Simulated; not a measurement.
# How long does CCSD(T) take for CH5FN2OW?

CH5FN2OW (SMILES C[O][W](=[NH])(=[NH])[F]) has 11 atoms, and is taken here as neutral and with spin multiplicity 3, which need not be its ground state. A run at the CCSD(T)/def2-SVP level (127 basis functions) needed 4.0 min, on 2 threads of an Arm Neoverse V2.

Neighbour distances include: W–F 1.90 Å, W–O 1.89 Å, W–N 1.80 to 1.85 Å, C–O 1.39 Å. Single points, run with an electronic-structure code. Settings: unrestricted; core potential. Each one ran with 2 threads of an Arm Neoverse V2.
- MP2 (def2-TZVPP, 281 functions; 5 frozen orbitals): 42 s; energy −392.05212 hartree, correlation energy −1.49597 hartree
- CCSD(T) (def2-SVP, 127 functions; 5 frozen orbitals): 4.0 min; energy −391.34429 hartree, correlation energy −1.21438 hartree

No ratio is drawn from the two times, since the runs differ in settings. ⟨S²⟩ of the unrestricted determinant reaches 2.29, against 2.00 for a pure spin state.

Another geometry was used too. Neighbour distances include: W–F 1.89 Å, W–O 1.87 Å, W–N 1.75 Å, C–O 1.39 Å. Single point, run with an electronic-structure code. Settings: def2-SVPD (181 functions); unrestricted; core potential. PBE0 took 22 s on 2 threads of an Arm Neoverse V2. Result: energy −392.16623 hartree.

The CCSD(T)/def2-SVP run was launched with `dft run input.yaml --threads 2 --pin off --max-ram 6090MiB --events-out events.jsonl --progress --plain --runs-dir runs`.

Times are wall-clock times, each measured once on a host shared with other jobs, which makes it rough. The program was a development build of December 2026, and later builds may differ in speed. Unless noted, its times include a search for a lower state from other starts. Results belong to these settings; their convergence is not shown here.
